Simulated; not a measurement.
Timings for Si2H2S: r²SCAN and PBE0

Si2H2S (SMILES [Si-]1=[S+][SiH2]1) has 5 atoms, and is taken here as neutral and with spin multiplicity 3, which need not be its ground state. A run at the PBE0/def2-TZVPD level (150 basis functions) took 9.6 s, on 1 thread of an Intel Xeon at 2.6 GHz (Ice Lake). Every run below took under ten seconds.

Neighbour distances: Si–S 2.14 to 2.17 Å, Si–Si 2.33 Å, Si–H 1.49 Å. Single point, run with an electronic-structure code. Settings: def2-TZVPD (150 functions); unrestricted. PBE0 took 9.6 s on 1 thread of an Intel Xeon at 2.6 GHz (Ice Lake). Result: energy −977.96862 hartree.

Another geometry was used too. Neighbour distances: Si–S 2.20 to 2.23 Å, Si–Si 2.29 Å, Si–H 1.46 Å. Single point, run with an electronic-structure code. Settings: def2-SVP (64 functions); unrestricted; no search from other starts. r²SCAN-D4 took 2.1 s on 1 thread of an Intel Xeon at 2.6 GHz (Ice Lake). Result: energy −977.92610 hartree.

The PBE0/def2-TZVPD run was launched with:
    dft run input.yaml --threads 1 --pin off --max-ram 2610MiB --events-out events.jsonl --progress --plain --runs-dir runs

Each time is the wall time of a single run on a shared host, where other jobs can slow it. The program was a development build of December 2026, and later builds may differ in speed. Unless noted, its times include a search for a lower state from other starts. The results hold for the settings shown, and need not be converged.
